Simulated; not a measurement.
# C22H66O9Si10 at 7 levels of theory: results, times and hardware

C22H66O9Si10 (SMILES C[Si](C)(C)O[Si](C)(C)O[Si](C)(C)O[Si](C)(C)O[Si](C)(C)O[Si](C)(C)O[Si](C)(C)O[Si](C)(C)O[Si](C)(C)O[Si](C)(C)C) has 107 atoms, and is taken here as neutral and with spin multiplicity 1. A run at the MP2/def2-SVP level (944 basis functions) needed 12 s, on one NVIDIA H100 GPU and 11 threads of an AMD EPYC 7R13 (Zen 3), building on an earlier run.

Neighbour distances: Si–O 1.66 to 1.68 Å, Si–C 1.86 to 1.88 Å, C–H 1.10 Å. Single points, run with an electronic-structure code. Settings: no search from other starts. Hardware for each run: one NVIDIA H100 GPU and 11 threads of an AMD EPYC 7R13 (Zen 3).

| Method | Basis | Energy (hartree) | Correlation energy (hartree) | HOMO–LUMO gap (eV) | Dipole (D) | Wall time | Notes |
| --- | --- | --- | --- | --- | --- | --- | --- |
| PBE-D4 | def2-TZVP (1727 functions) | −4448.65600 | – | 5.75 | 2.32 | 18 s | density fitting; started from an earlier run; also forces |
| B97M-V | def2-TZVP (1727 functions) | −4451.18571 | – | 6.15 | – | 16 s | density fitting; started from an earlier run |
| r²SCAN-D4 | def2-TZVP (1727 functions) | −4450.99366 | – | 6.61 | 2.34 | 14 s | density fitting; started from an earlier run; also forces |
| HF | 6-31G (541 functions) | −4434.62234 | – | 14.91 | – | 3.7 s | density fitting |
| B3LYP-D4 | 6-31G (541 functions) | −4450.61126 | – | 7.84 | – | 6.0 s | density fitting |
| PBE0-D4 | def2-TZVP (1727 functions) | −4449.12856 | – | 7.87 | – | 14 s | density fitting; started from an earlier run |
| MP2 | def2-SVP (944 functions) | −4439.57067 | −5.76917 | – | – | 12 s | 81 frozen orbitals; started from an earlier run |

No ratio to PBE-D4/def2-TZVP is drawn for the higher levels, because of different settings or a start from an earlier run.

The MP2/def2-SVP run was launched with `dft run in.yaml --threads 11 --pin off --events-out ev --progress --plain --max-ram 174080MiB --backend cuda --devices 0, --max-vram 75GiB`.

Times are wall-clock times, each measured once on a host shared with other jobs, which makes it rough. The times of the program are those of a development build of December 2026. Results belong to these settings; their convergence is not shown here.
